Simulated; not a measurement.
# What BLYP and CCSD(T) cost for AlSi2H5O

AlSi2H5O (SMILES [SiH3][SiH]1[O][AlH]1) has 9 atoms, and is taken here as neutral and with spin multiplicity 1. A run at the CCSD(T)/def2-TZVPP level (227 basis functions) took 66 s, on 2 threads of an Arm Neoverse V2. Every run below took under five minutes.

Neighbour distances include: Si–Si 2.34 Å, Al–Si 2.28 Å, Si–O 1.70 Å, Al–O 1.74 Å. Single points, computed with an electronic-structure code. Each one ran with 2 threads of an Arm Neoverse V2.

| Method | Basis | Energy (hartree) | Correlation energy (hartree) | HOMO–LUMO gap (eV) | Dipole (D) | Wall time | Notes |
| --- | --- | --- | --- | --- | --- | --- | --- |
| BLYP-D4 | def2-TZVPP (227 functions) | −899.72427 | – | 2.94 | – | 2.6 s |  |
| revPBE-D4 | def2-TZVPP (227 functions) | −899.54683 | – | 2.97 | – | 2.6 s |  |
| B97M-V | def2-TZVPP (227 functions) | −899.50154 | – | 3.26 | – | 11 s |  |
| r²SCAN-D4 | def2-TZVPP (227 functions) | −899.61034 | – | 3.34 | 1.56 | 6.0 s | also forces |
| HSE06-D4 | def2-TZVPP (227 functions) | −899.26561 | – | 3.92 | – | 4.1 s |  |
| PBE0-D4 | def2-TZVPP (227 functions) | −899.28879 | – | 4.68 | – | 3.4 s |  |
| r²SCANh-D4 | def2-TZVPP (227 functions) | −899.59933 | – | 3.97 | – | 6.0 s |  |
| B2PLYP | def2-TZVPP (227 functions) | −899.31546 | – | – | – | 6.5 s | 16 frozen orbitals |
| MP2 | def2-QZVPP (417 functions) | −898.26397 | −0.59773 | – | – | 19 s | 16 frozen orbitals |
| RPA@PBE | def2-TZVPP (227 functions) | −898.56259 | −0.98959 | – | – | 5.5 s | 16 frozen orbitals |
| CCSD(T) | def2-TZVPP (227 functions) | −898.26190 | −0.62463 | – | – | 66 s | 16 frozen orbitals |

On like hardware and at like settings, B2PLYP/def2-TZVPP took about 2.5 times as long as BLYP-D4/def2-TZVPP, RPA@PBE/def2-TZVPP about 2.1 times and CCSD(T)/def2-TZVPP about 25 times. No ratio to BLYP-D4/def2-TZVPP is drawn for r²SCAN-D4/def2-TZVPP or MP2/def2-QZVPP, since the runs differ in settings.

The CCSD(T)/def2-TZVPP run was launched with `dft run in.yaml --threads 2 --pin off --events-out ev --progress --plain --max-ram 4352MiB`.

Times are wall-clock times, each measured once on a shared host, where other jobs can slow it. The times of the program are those of a development build of December 2026. Unless noted, its times include a search for a lower state from other starts. Results belong to these settings; their convergence is not shown here.
